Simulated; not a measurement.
Ge2NH7 at 3 levels of theory: results, times and hardware

Ge2NH7 has 10 atoms, and is taken here with a charge of +1 and with spin multiplicity 2. A run at the PBE0-D4/def2-TZVP level (169 basis functions) finished in 4.7 s, on 4 threads of an Intel Xeon at 2.5 GHz, building on an earlier run. Every run below took under ten seconds.

Neighbour distances: Ge–N 1.83 to 1.84 Å, Ge–H 1.54 to 1.55 Å, N–H 1.02 Å. Single points, run with an electronic-structure code. Settings: def2-TZVP (169 functions); unrestricted; no search from other starts; started from an earlier run. Each run used 4 threads of an Intel Xeon at 2.5 GHz.

Method     Energy (hartree)  Wall time
PBE-D4     −4211.95531       3.4 s
r²SCAN-D4  −4212.61235       7.5 s
PBE0-D4    −4212.06933       4.7 s

No ratio to PBE-D4 is drawn for r²SCAN-D4 or PBE0-D4, because of a start from an earlier run.

The PBE0-D4 run was launched with:
    dft run in.yaml --threads 4 --pin off --events-out ev --progress --plain --max-ram 3916MiB

Times are wall-clock times, each measured once on a shared host, where other jobs can slow it. The program was a development build of December 2026, and later builds may differ in speed. The results hold for the settings shown, and need not be converged.
